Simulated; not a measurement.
# Timings for Tl4H5: LDA, CCSD(T) and more

Tl4H5 has 9 atoms, and is taken here with a charge of −1 and with spin multiplicity 1. A run at the CCSD(T)/def2-SVPD level (168 basis functions) took 2.7 min, on 4 threads of an Intel Xeon at 2.5 GHz, building on an earlier run.

Neighbour distances: Tl–Tl 3.15 to 3.52 Å, Tl–H 1.88 to 2.12 Å. No bond of normal length joins Tl4H3, H and H, which come within 2.35 Å. Single points, computed with an electronic-structure code. Settings: no search from other starts; core potential; started from an earlier run. Each one ran with 4 threads of an Intel Xeon at 2.5 GHz.

| Method | Basis | Energy (hartree) | Correlation energy (hartree) | HOMO–LUMO gap (eV) | Wall time | Notes |
| --- | --- | --- | --- | --- | --- | --- |
| LDA | def2-TZVPD (269 functions) | −692.12763 | – | 1.94 | 5.5 s |  |
| BLYP-D4 | def2-TZVPD (269 functions) | −693.05461 | – | 1.96 | 9.5 s |  |
| r²SCAN-D4 | def2-TZVPD (269 functions) | −693.43321 | – | 2.32 | 17 s |  |
| PBE0-D4 | def2-TZVPD (269 functions) | −693.10863 | – | 3.27 | 18 s |  |
| r²SCANh-D4 | def2-TZVPD (269 functions) | −693.33394 | – | 2.79 | 22 s |  |
| MP2 | def2-TZVPD (269 functions) | −690.50767 | −1.58260 | – | 24 s | 16 frozen orbitals |
| CCSD(T) | def2-SVPD (168 functions) | −689.41580 | −0.50731 | – | 2.7 min | 16 frozen orbitals |

No ratio to LDA/def2-TZVPD is drawn for the higher levels, because of different settings or a start from an earlier run.

The CCSD(T)/def2-SVPD run was launched with `dft run in.yaml --threads 4 --pin off --events-out ev --progress --plain --max-ram 4787MiB`.

Each time is the wall time of a single run on a shared host, where other jobs can slow it. The program was a development build of December 2026, and later builds may differ in speed. Results belong to these settings; their convergence is not shown here.
